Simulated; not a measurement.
# How long does r²SCAN take for C4H4Mg?

C4H4Mg (SMILES C#C[C](=C)[MgH]) has 9 atoms, and is taken here as neutral and with spin multiplicity 1. A run at the r²SCAN-D4/def2-SVP level (94 basis functions) needed 7.2 s, on 1 thread of an Intel Xeon at 2.5 GHz (Skylake/Cascade Lake).

Neighbour distances: Mg–C 2.08 Å, C–C 1.21 to 1.41 Å, Mg–H 1.65 Å, C–H 1.05 to 1.09 Å. Single points, run with an electronic-structure code. Each run used 1 thread of an Intel Xeon at 2.5 GHz (Skylake/Cascade Lake).

| Method | Basis | Energy (hartree) | Wall time | Notes |
| --- | --- | --- | --- | --- |
| r²SCAN-D4 | def2-SVP (94 functions) | −354.46912 | 7.2 s | no search from other starts |
| HF | STO-3G (33 functions) | −348.89894 | 0.96 s |  |

No ratio is drawn from the two times, since the runs differ in settings. A busy host probably lengthened the run of r²SCAN-D4/def2-SVP.

The r²SCAN-D4/def2-SVP run was launched with `dft run input.yaml --threads 1 --pin off --max-ram 2610MiB --events-out events.jsonl --progress --plain --runs-dir runs`.

Each time is the wall time of a single run on a shared host, where other jobs can slow it. The times of the program are those of a development build of December 2026. Unless noted, its times include a search for a lower state from other starts. Results belong to these settings; their convergence is not shown here.
